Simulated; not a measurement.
# What PBE and CCSD(T) cost for C4H6BCl

C4H6BCl (SMILES BC=C(Cl)C=C) has 12 atoms, and is taken here as neutral and with spin multiplicity 1. A run at the CCSD(T)/def2-TZVPP level (281 basis functions) needed 4.0 min, on 4 threads of an Arm Neoverse V2. Every run below took under five minutes.

Neighbour distances include: C–Cl 1.73 Å, C–C 1.33 to 1.45 Å, B–C 1.53 Å, C–H 1.08 to 1.09 Å. Single points, run with an electronic-structure code. Hardware for each run: 4 threads of an Arm Neoverse V2.

| Method | Basis | Energy (hartree) | Correlation energy (hartree) | HOMO–LUMO gap (eV) | Dipole (D) | Wall time | Notes |
| --- | --- | --- | --- | --- | --- | --- | --- |
| PBE-D4 | def2-TZVPP (281 functions) | −640.67321 | – | 3.03 | 2.64 | 2.8 s | also forces |
| r²SCAN-D4 | def2-TZVPP (281 functions) | −640.96432 | – | 3.34 | 2.61 | 5.5 s | also forces |
| PBE0-D4 | def2-TZVPP (281 functions) | −640.73187 | – | 4.81 | – | 3.3 s |  |
| ωB97M-V | def2-TZVPP (281 functions) | −640.99412 | – | 8.77 | 2.34 | 13 s | also forces |
| ωB97X-V | def2-TZVPP (281 functions) | −640.98346 | – | 8.97 | – | 8.5 s |  |
| B2PLYP | def2-TZVPP (281 functions) | −640.80686 | – | – | – | 7.0 s | 10 frozen orbitals |
| MP2 | def2-QZVPP (535 functions) | −640.18675 | −0.99473 | – | – | 32 s | 10 frozen orbitals |
| CCSD(T) | def2-TZVPP (281 functions) | −640.19889 | −1.02741 | – | – | 4.0 min | 10 frozen orbitals |

With matching settings and hardware, r²SCAN-D4/def2-TZVPP took about 2.0 times as long as PBE-D4/def2-TZVPP, and ωB97M-V/def2-TZVPP about 4.6 times. No ratio to PBE-D4/def2-TZVPP is drawn for the other higher levels, since the runs differ in settings.

The CCSD(T)/def2-TZVPP run was launched with `dft run in.yaml --threads 4 --pin off --events-out ev --progress --plain --max-ram 10444MiB`.

Each time is the wall time of a single run on a host shared with other jobs, which makes it rough. The times of the program are those of a development build of December 2026. Unless noted, its times include a search for a lower state from other starts. Results belong to these settings; their convergence is not shown here.
